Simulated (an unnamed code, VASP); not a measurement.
The cost of calculations on CaZn2S3

The system is a crystal of composition CaZn2S3. A relaxation of cell and atoms at the r²SCAN+rVV10 level (6 atoms, 12×12×4 k mesh) took 83 min in VASP, with 1 MPI rank on an Intel Xeon (Emerald Rapids).

Starting cell: 6 atoms, space group P-3m1, edges of 3.700, 3.700 and 9.008 Å, angles of 90°, 90° and 120°, 17.80 Å³ per atom. Relaxation of cell and atoms, computed with VASP 6.6.1. Settings: plane waves to 550 eV with PAW (Ca_sv, S, Zn); a 12×12×4 k mesh; no spin polarisation. r²SCAN+rVV10 took 83 min with 1 MPI rank on an Intel Xeon (Emerald Rapids). Result: relaxed volume 18.16 Å³/atom, gap 1.66 eV.

The time of r²SCAN+rVV10 includes a first relaxation with PBE, which took 14 min.

Starting cell: 12 atoms, edges of 7.399, 3.704 and 8.882 Å, angles of 90.1°, 89.4° and 120.2°, 17.52 Å³ per atom. Relaxation of cell and atoms, run with the unnamed code. Settings: plane waves to 420 eV with PAW; a 6×6×2 k mesh; no spin polarisation; PBEsol. Result: relaxed volume 19.10 Å³/atom, gap 1.93 eV.

Each step of the r²SCAN+rVV10 run was launched with:
    mpirun -np 1 vasp_std > vasp.out

Times are wall-clock times, each measured once on a shared host, where other jobs can slow it. The unnamed code was a development build of December 2026. Gaps are read on the k mesh, which can miss the band edges. Results belong to these settings; their convergence is not shown here.
